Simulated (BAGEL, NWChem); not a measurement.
# Timings for MgNH3O: HF and MP2

MgNH3O has 6 atoms, and is taken here with a charge of +1 and with spin multiplicity 2. A run at the MP2/MINI level (19 basis functions) needed 1.4 s in NWChem, on 1 thread of an Intel Xeon Platinum 8581C (Emerald Rapids). Every run below took under ten seconds.

Neighbour distances: Mg–O 1.77 Å, Mg–N 1.88 Å, O–H 0.95 Å, N–H 1.01 Å. Single point with forces, computed with NWChem 7.3.0. Settings: MINI (19 functions); unrestricted. MP2 (3 frozen orbitals) took 1.4 s on 1 thread of an Intel Xeon Platinum 8581C (Emerald Rapids). Result: energy −328.31386 hartree, correlation energy −0.05056 hartree.

The geometry is the same as above. Single point, computed with BAGEL 1.2.2. Settings: def2-SVPD (88 functions); unrestricted; density fitting with qzvpp-jkfit. HF took 1.4 s on 1 thread of an Arm Neoverse V1. Result: energy −330.29426 hartree.

The MP2/MINI run was launched with `nwchem sp.nw > sp.out`.

Each time is the wall time of a single run on a host shared with other jobs, which makes it rough. The results hold for the settings shown, and need not be converged.
